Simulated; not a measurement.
# PdH: results and run times by method

PdH has 2 atoms, and is taken here as neutral and with spin multiplicity 4, which need not be its ground state. A run at the CCSD(T)/def2-QZVPP level (118 basis functions) took 14 s, on one NVIDIA H100 GPU and 2 threads of an AMD EPYC 7R13 (Zen 3). Every run below took under a minute.

Neighbour distances: Pd–H 1.53 Å. Single points, run with an electronic-structure code. Settings: unrestricted; core potential.

| Method | Basis | Energy (hartree) | Correlation energy (hartree) | Dipole (D) | Wall time | Hardware | Notes |
| --- | --- | --- | --- | --- | --- | --- | --- |
| PBE | def2-SVP (36 functions) | −128.31854 | – | – | 3.4 s | 1 thread, AMD EPYC 7R13 (Zen 3) |  |
| B97M-V | def2-SVP (36 functions) | −128.30009 | – | – | 9.0 s | 1 thread, AMD EPYC 7R13 (Zen 3) |  |
| r²SCAN | def2-SVP (36 functions) | −128.35409 | – | 0.82 | 5.5 s | 1 thread, AMD EPYC 7R13 (Zen 3) | also forces |
| HF | def2-SVP (36 functions) | −127.48120 | – | – | 0.52 s | 1 thread, AMD EPYC 7R13 (Zen 3) |  |
| B3LYP | def2-SVP (36 functions) | −128.35546 | – | – | 1.6 s | 1 thread, AMD EPYC 7R13 (Zen 3) |  |
| PBE0 | def2-SVP (36 functions) | −128.29753 | – | 1.00 | 1.5 s | 1 thread, AMD EPYC 7R13 (Zen 3) | also forces |
| ωB97M-V | def2-SVP (36 functions) | −128.21628 | – | 1.13 | 9.0 s | 1 thread, AMD EPYC 7R13 (Zen 3) | also forces |
| B2PLYP | def2-SVP (36 functions) | −128.08541 | – | – | 2.1 s | 1 thread, AMD EPYC 7R13 (Zen 3) | 4 frozen orbitals |
| RPA@PBE | def2-SVP (36 functions) | −127.78265 | −0.31960 | – | 4.8 s | 1 thread, AMD EPYC 7R13 (Zen 3) | 4 frozen orbitals |
| CCSD(T) | def2-TZVPP (70 functions) | −127.84245 | −0.32448 | – | 21 s | 1 × NVIDIA H100 + 2 threads, AMD EPYC 7R13 (Zen 3) | 4 frozen orbitals |
| CCSD(T) | def2-QZVPP (118 functions) | −127.87214 | −0.35136 | – | 14 s | 1 × NVIDIA H100 + 2 threads, AMD EPYC 7R13 (Zen 3) | 4 frozen orbitals |
| CCSDT(Q) | def2-SVP (36 functions) | −127.69265 | −0.21144 | – | 14 s | 1 thread, AMD EPYC 7R13 (Zen 3) | 4 frozen orbitals |
| CCSDTQ | def2-SVP (36 functions) | −127.69269 | −0.21148 | – | 46 s | 1 × NVIDIA H100 + 2 threads, AMD EPYC 7R13 (Zen 3) | 4 frozen orbitals |

No ratio to PBE/def2-SVP is drawn for the higher levels, because of different hardware or settings or searches for a lower state.

The CCSD(T)/def2-QZVPP run was launched with `dft run in.yaml --threads 2 --pin off --events-out ev --progress --plain --max-ram 24576MiB --backend cuda --devices 0, --max-vram 18GiB`.

Each time is the wall time of a single run on a shared host, where other jobs can slow it. Other jobs may have used the GPU too. The program was a development build of December 2026, and later builds may differ in speed. Unless noted, its times include a search for a lower state from other starts. The results hold for the settings shown, and need not be converged.
